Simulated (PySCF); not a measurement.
# How long does HSE06 take for C6H12FN?

C6H12FN (SMILES [H]N=CCC(F)C(C)C) has 20 atoms, and is taken here as neutral and with spin multiplicity 1. An NMR calculation at the HSE06/pcSseg-1 level (196 basis functions) needed 60 s in PySCF, on 1 thread of an Arm Neoverse V2.

Neighbour distances include: C–F 1.39 Å, C–N 1.25 Å, C–C 1.50 to 1.54 Å, N–H 1.02 Å. NMR calculations, run with PySCF 2.14.0 (with in-house routines). Settings: pcSseg-1 (196 functions); density fitting. Hardware for each run: 1 thread of an Arm Neoverse V2.

| Method | Mean C shielding (ppm) | Mean H shielding (ppm) | HOMO–LUMO gap (eV) | Wall time | Notes |
| --- | --- | --- | --- | --- | --- |
| HCTH407 | 117.3 | 28.62 | 4.89 | 27 s | continuum solvent, dimethylsulfoxide; also field gradients and a triplet excitation |
| HSE06 | 119.8 | 28.70 | 6.67 | 60 s | continuum solvent, dichloromethane |
| PBE0 | 121.2 | 28.78 | 7.35 | 28 s | also field gradients |

No ratio to HCTH407 is drawn for HSE06 or PBE0, since the runs differ in settings.

Each time is the wall time of a single run on a host shared with other jobs, which makes it rough. Results belong to these settings; their convergence is not shown here.
